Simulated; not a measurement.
# The cost of calculations on C4H4F2N2O

C4H4F2N2O (SMILES FC(F)Oc1ncc[nH]1) has 13 atoms, and is taken here as neutral and with spin multiplicity 1. A run at the CCSD(T)/def2-SVP level (146 basis functions) finished in 42 s, on 4 threads of an Arm Neoverse V2. Every run below took under a minute.

Neighbour distances include: C–F 1.33 to 1.34 Å, C–O 1.35 to 1.38 Å, C–N 1.30 to 1.38 Å, C–C 1.37 Å. Single points, computed with an electronic-structure code. Each one ran with 4 threads of an Arm Neoverse V2.

| Method | Basis | Energy (hartree) | Correlation energy (hartree) | Wall time | Notes |
| --- | --- | --- | --- | --- | --- |
| MP2 | def2-TZVPP (335 functions) | −538.40772 | −1.74969 | 8.1 s | 9 frozen orbitals |
| CCSD(T) | def2-SVP (146 functions) | −537.48182 | −1.46072 | 42 s | 9 frozen orbitals |

No ratio is drawn from the two times, since the runs differ in settings.

Another geometry was used too. Neighbour distances include: C–F 1.35 Å, C–O 1.36 Å, C–N 1.30 to 1.38 Å, C–C 1.36 Å. Single point, computed with an electronic-structure code. Settings: def2-SVP (146 functions); no search from other starts. r²SCAN-D4 took 1.7 s on 4 threads of an Arm Neoverse V2. Result: energy −538.57403 hartree.

The CCSD(T)/def2-SVP run was launched with `dft run input.yaml --threads 4 --pin off --max-ram 7830MiB --events-out events.jsonl --progress --plain --runs-dir runs`.

Times are wall-clock times, each measured once on a host shared with other jobs, which makes it rough. The times of the program are those of a development build of December 2026. Unless noted, its times include a search for a lower state from other starts. Results belong to these settings; their convergence is not shown here.
